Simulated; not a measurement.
# C6H4Si: results and run times by method

C6H4Si (SMILES C#C[SiH](C#C)C#C) has 11 atoms, and is taken here as neutral and with spin multiplicity 3, which need not be its ground state. A run at the PBE0/def2-SVPD level (176 basis functions) needed 53 s, on 2 threads of an Arm Neoverse V2.

Neighbour distances: Si–C 1.83 Å, C–C 1.22 Å, Si–H 1.49 Å, C–H 1.08 Å. Single point, computed with an electronic-structure code. Settings: def2-SVPD (176 functions); unrestricted. PBE0 took 53 s on 2 threads of an Arm Neoverse V2. Result: energy −519.50011 hartree.

Another geometry was used too. Neighbour distances: Si–C 1.85 Å, C–C 1.20 Å, Si–H 1.47 Å, C–H 1.05 Å. Single point, computed with an electronic-structure code. Settings: def2-SVP (122 functions); unrestricted; no search from other starts. r²SCAN-D4 took 29 s on 2 threads of an Arm Neoverse V2. Result: energy −519.72542 hartree.

The PBE0/def2-SVPD run was launched with `dft run input.yaml --threads 2 --pin off --max-ram 5220MiB --events-out events.jsonl --progress --plain --runs-dir runs`.

Each time is the wall time of a single run on a shared host, where other jobs can slow it. The program was a development build of December 2026, and later builds may differ in speed. Unless noted, its times include a search for a lower state from other starts. The results hold for the settings shown, and need not be converged.
